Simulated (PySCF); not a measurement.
# C7H6N2O: results and run times by method

C7H6N2O (SMILES Oc1cccc2cn[nH]c12) has 16 atoms, and is taken here as neutral and with spin multiplicity 1. An NMR calculation at the PBE0/pcSseg-1 level (200 basis functions) took 16 s in PySCF, on 1 thread of an AMD EPYC 9R45 (Zen 5). Every run below took under five minutes.

Neighbour distances include: C–O 1.37 Å, N–N 1.34 Å, C–N 1.31 to 1.36 Å, C–C 1.37 to 1.42 Å. NMR calculations, run with PySCF 2.14.0 (with in-house routines). Settings: density fitting. Hardware for each run: 1 thread of an AMD EPYC 9R45 (Zen 5).
- KT2 (def2-SVPD, 251 functions; continuum solvent, dichloromethane): 18 s; mean C shielding 80.4 ppm, mean H shielding 24.23 ppm, HOMO–LUMO gap 3.69 eV
- PW91 (ANO-RCC-VDZP, 170 functions; also fields on a grid): 94 s; mean C shielding 64.1 ppm, mean H shielding 24.28 ppm, HOMO–LUMO gap 3.74 eV
- PBE0 (pcSseg-1, 200 functions; also field gradients): 16 s; mean C shielding 57.5 ppm, mean H shielding 24.39 ppm, HOMO–LUMO gap 5.55 eV

No ratio to KT2/def2-SVPD is drawn for PBE0/pcSseg-1, since the runs differ in settings.

Each time is the wall time of a single run on a shared host, where other jobs can slow it. Results belong to these settings; their convergence is not shown here.
